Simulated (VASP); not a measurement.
# Mn2SbN3: results and run times by method

The system is a crystal of composition Mn2SbN3. A run at the r²SCAN level (6 atoms, 6×6×6 k mesh) took 5.4 min in VASP, with 1 MPI rank on an AMD EPYC (Zen 5). Every run below took under ten minutes.

Cell: 6 atoms, space group R-3m, edges of 4.488 Å, angles of 78.1°, 14.21 Å³ per atom. Single points with forces and stress, run with VASP 6.6.1. Settings: a 6×6×6 k mesh; no spin polarisation.

| Method | Basis | Gap (eV) | Pressure (GPa) | Largest force (eV/Å) | Wall time | Hardware | Notes |
| --- | --- | --- | --- | --- | --- | --- | --- |
| PBE | PAW (Mn_pv, N, Sb), 520 eV | none | 0.0 | 0.063 | 99 s | 1 MPI rank, Intel Xeon Platinum 8375C (Ice Lake) |  |
| r²SCAN | PAW (Mn_pv, N, Sb), 660 eV | none | −3.4 | 0.090 | 5.4 min | 1 MPI rank, AMD EPYC (Zen 5) | also fields on a grid |

No ratio is drawn from the two times, since the runs differ in hardware and settings. The time of r²SCAN includes a first step with PBE, which took 93 s.

Each step of the r²SCAN run was launched with `mpirun -np 1 vasp_std > vasp.out`.

Each time is the wall time of a single run on a shared host, where other jobs can slow it. The results hold for the settings shown, and need not be converged.
